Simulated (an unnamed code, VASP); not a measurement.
# How long does r²SCAN take for Ti4N4?

The system is a slab of composition Ti4N4. A relaxation of the atoms at the r²SCAN level (8 atoms, 14×14×1 k mesh) needed 78 s in the unnamed code, on 4 threads of an Intel Xeon Platinum 8488C (Sapphire Rapids).

Starting cell: 8 atoms, edges of 2.993, 2.993 and 20.350 Å, angles of 90°. Relaxation of the atoms, computed with the unnamed code. Further output: fields on a grid. Settings: plane waves to 500 eV with PAW (an earlier set); a 14×14×1 k mesh; no spin polarisation. r²SCAN took 78 s on 4 threads of an Intel Xeon Platinum 8488C (Sapphire Rapids). Result: no gap.

Another structure of this composition, at the start: 8 atoms, edges of 2.975, 2.975 and 26.802 Å, angles of 90°. Relaxation of the atoms, computed with VASP 6.6.1. Settings: plane waves to 520 eV with PAW (N, Ti_sv); an 11×11×1 k mesh; no spin polarisation; PBEsol. Result: no gap.

The r²SCAN run was launched with `dft run input.yaml --threads 4 --pin off --max-ram 10240MiB --backend cpu --events-out ev --progress --plain --runs-dir out`.

Each time is the wall time of a single run on a shared host, where other jobs can slow it. The times of the unnamed code are those of a development build of December 2026. Results belong to these settings; their convergence is not shown here.
